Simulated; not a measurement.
# EuAg2: results and run times by method

The system is a crystal of composition EuAg2. A relaxation of cell and atoms at the r²SCAN level (6 atoms, 8×8×8 k mesh) took 5.7 min, on 8 threads of an Intel Xeon Platinum 8488C (Sapphire Rapids). Every run below took under ten minutes.

Starting cell: 6 atoms, space group Imma, edges of 6.047 Å, angles of 133.6°, 103.2° and 94.7°, 24.46 Å³ per atom. Relaxations of cell and atoms, run with an electronic-structure code. Further output: populations. Settings: an 8×8×8 k mesh; spin-polarised.
- PBE (plane waves to 420 eV with PAW; also fields on a grid): 2.5 min on 8 threads of an Arm Neoverse V1; relaxed volume 24.83 Å³/atom, no gap, net moment 14.08 μB
- PBEsol (plane waves to 420 eV with PAW): 2.9 min on 8 threads of an Arm Neoverse V1; relaxed volume 23.02 Å³/atom, no gap, net moment 14.04 μB
- r²SCAN (plane waves to 500 eV with PAW): 5.7 min on 8 threads of an Intel Xeon Platinum 8488C (Sapphire Rapids); relaxed volume 24.23 Å³/atom, no gap, net moment 14.24 μB

No ratio to PBE is drawn for r²SCAN, since the runs differ in hardware and settings.

The r²SCAN run was launched with `dft run input.yaml --threads 8 --pin off --max-ram 14336MiB --backend cpu --events-out ev --progress --plain --runs-dir out`.

Each time is the wall time of a single run on a host shared with other jobs, which makes it rough. The program was a development build of December 2026, and later builds may differ in speed. Some runs may not have reached the lowest state. The results hold for the settings shown, and need not be converged.
